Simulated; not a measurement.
# What HF and r²SCAN cost for CH7BN2O

CH7BN2O (SMILES NBNCO) has 12 atoms, and is taken here as neutral and with spin multiplicity 1. A run at the r²SCAN-D4/def2-SVP level (105 basis functions) took 2.0 s, on 2 threads of an Arm Neoverse V2. Every run below took under ten seconds.

Neighbour distances include: C–O 1.42 Å, C–N 1.42 Å, B–N 1.40 to 1.41 Å, O–H 0.96 Å. Single points, computed with an electronic-structure code. Hardware for each run: 2 threads of an Arm Neoverse V2.

| Method | Basis | Energy (hartree) | HOMO–LUMO gap (eV) | Wall time | Notes |
| --- | --- | --- | --- | --- | --- |
| r²SCAN-D4 | def2-SVP (105 functions) | −251.63241 | 7.00 | 2.0 s | no search from other starts |
| HF | STO-3G (32 functions) | −247.24041 | – | 0.12 s |  |

No ratio is drawn from the two times, since the runs differ in settings.

The r²SCAN-D4/def2-SVP run was launched with `dft run input.yaml --threads 2 --pin off --max-ram 5220MiB --events-out events.jsonl --progress --plain --runs-dir runs`.

Each time is the wall time of a single run on a host shared with other jobs, which makes it rough. The times of the program are those of a development build of December 2026. Unless noted, its times include a search for a lower state from other starts. The results hold for the settings shown, and need not be converged.
